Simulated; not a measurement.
# CH10ClNSi3 at 3 levels of theory: results, times and hardware

CH10ClNSi3 (SMILES CN([SiH3])[SiH2][SiH2]Cl) has 16 atoms, and is taken here as neutral and with spin multiplicity 1. A run at the CCSD(T)/def2-SVP level (150 basis functions) finished in 25 s, on 4 threads of an Arm Neoverse V1. Every run below took under a minute.

Neighbour distances include: Si–Cl 2.08 Å, Si–Si 2.35 Å, Si–N 1.74 to 1.75 Å, C–N 1.46 Å. Single points, run with an electronic-structure code. Each run used 4 threads of an Arm Neoverse V1.
- MP2 (def2-TZVPP, 370 functions; 22 frozen orbitals): 12 s; energy −1425.55523 hartree, correlation energy −0.95154 hartree
- CCSD(T) (def2-SVP, 150 functions; 22 frozen orbitals): 25 s; energy −1424.88029 hartree, correlation energy −0.85583 hartree

No cost ratio is given, since the runs differ in settings.

Another geometry was used too. Neighbour distances include: Si–Cl 2.02 Å, Si–Si 2.30 Å, Si–N 1.74 Å, C–N 1.45 Å. Single point, computed with an electronic-structure code. Settings: def2-SVP (150 functions); no search from other starts. r²SCAN-D4 took 2.5 s on 4 threads of an Arm Neoverse V1. Result: energy −1426.95894 hartree.

The CCSD(T)/def2-SVP run was launched with `dft run input.yaml --threads 4 --pin off --max-ram 7830MiB --events-out events.jsonl --progress --plain --runs-dir runs`.

Times are wall-clock times, each measured once on a shared host, where other jobs can slow it. The program was a development build of December 2026, and later builds may differ in speed. Unless noted, its times include a search for a lower state from other starts. The results hold for the settings shown, and need not be converged.
